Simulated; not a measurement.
# C6H9S6V: results and run times by method

C6H9S6V has 22 atoms, and is taken here as neutral and with spin multiplicity 1. A run at the MP2/def2-SVP level (268 basis functions) needed 29 s, on 8 threads of an Arm Neoverse N1, building on an earlier run. Every run below took under five minutes.

Neighbour distances include: V–S 2.25 to 2.53 Å, V–C 2.01 Å, C–S 1.68 to 1.77 Å, C–C 1.50 Å. Single points, run with an electronic-structure code. Settings: no search from other starts; started from an earlier run. Each one ran with 8 threads of an Arm Neoverse N1.

| Method | Basis | Energy (hartree) | Correlation energy (hartree) | HOMO–LUMO gap (eV) | Wall time | Notes |
| --- | --- | --- | --- | --- | --- | --- |
| PBE-D4 | def2-TZVP (507 functions) | −3566.04841 | – | 1.02 | 18 s |  |
| r²SCAN-D4 | def2-TZVP (507 functions) | −3567.22730 | – | 1.26 | 39 s |  |
| HF | 6-31G (177 functions) | −3559.99107 | – | 9.96 | 10 s |  |
| B3LYP-D4 | 6-31G (177 functions) | −3567.10005 | – | 2.76 | 9.5 s |  |
| PBE0-D4 | def2-TZVP (507 functions) | −3566.21176 | – | 3.11 | 77 s |  |
| ωB97M-V | def2-TZVP (507 functions) | −3567.19297 | – | 7.37 | 2.7 min |  |
| MP2 | def2-SVP (268 functions) | −3561.45991 | −2.03468 | – | 29 s | 41 frozen orbitals |

No ratio to PBE-D4/def2-TZVP is drawn for the higher levels, because of different settings or a start from an earlier run.

The MP2/def2-SVP run was launched with `dft run in.yaml --threads 8 --pin off --events-out ev --progress --plain --max-ram 19148MiB`.

Each time is the wall time of a single run on a shared host, where other jobs can slow it. The program was a development build of December 2026, and later builds may differ in speed. The results hold for the settings shown, and need not be converged.
